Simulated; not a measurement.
# Timings for Si20C20H2: PBE, HSE06 and more

The system is a slab of composition Si20C20H2. A run at the HSE06-D3(BJ) level (42 atoms, 3×2×1 k mesh) took 5.0 min, on 4 threads of an Intel Xeon Platinum 8488C (Sapphire Rapids). Every run below took under ten minutes.

Cell: 42 atoms, edges of 6.166, 8.720 and 21.666 Å, angles of 90°. Single points, run with an electronic-structure code. Settings: a 3×2×1 k mesh; no spin polarisation. Each run used 4 threads of an Intel Xeon Platinum 8488C (Sapphire Rapids).
- PBE (plane waves to 420 eV with PAW; also forces): 15 s; gap 0.02 eV, largest force 3.339 eV/Å
- RPBE (plane waves to 420 eV with PAW; also forces): 14 s; gap 0.03 eV, largest force 3.272 eV/Å
- r²SCAN (plane waves to 500 eV with PAW; also forces): 34 s; gap 0.12 eV, largest force 3.804 eV/Å
- HSE06-D3(BJ) (plane waves to 420 eV with PAW): 5.0 min; gap 0.58 eV

No ratio to PBE is drawn for r²SCAN or HSE06-D3(BJ), since the runs differ in settings. The gap is 0.56 eV wider with HSE06-D3(BJ) than with PBE. The forces show that the atoms are well away from equilibrium.

The HSE06-D3(BJ) run was launched with `dft run input.yaml --threads 4 --pin off --max-ram 8192MiB --backend cpu --events-out ev --progress --plain --runs-dir out`.

Times are wall-clock times, each measured once on a host shared with other jobs, which makes it rough. The times of the program are those of a development build of December 2026. Gaps lie between the cell's highest filled and lowest empty level on the k mesh. Results belong to these settings; their convergence is not shown here.
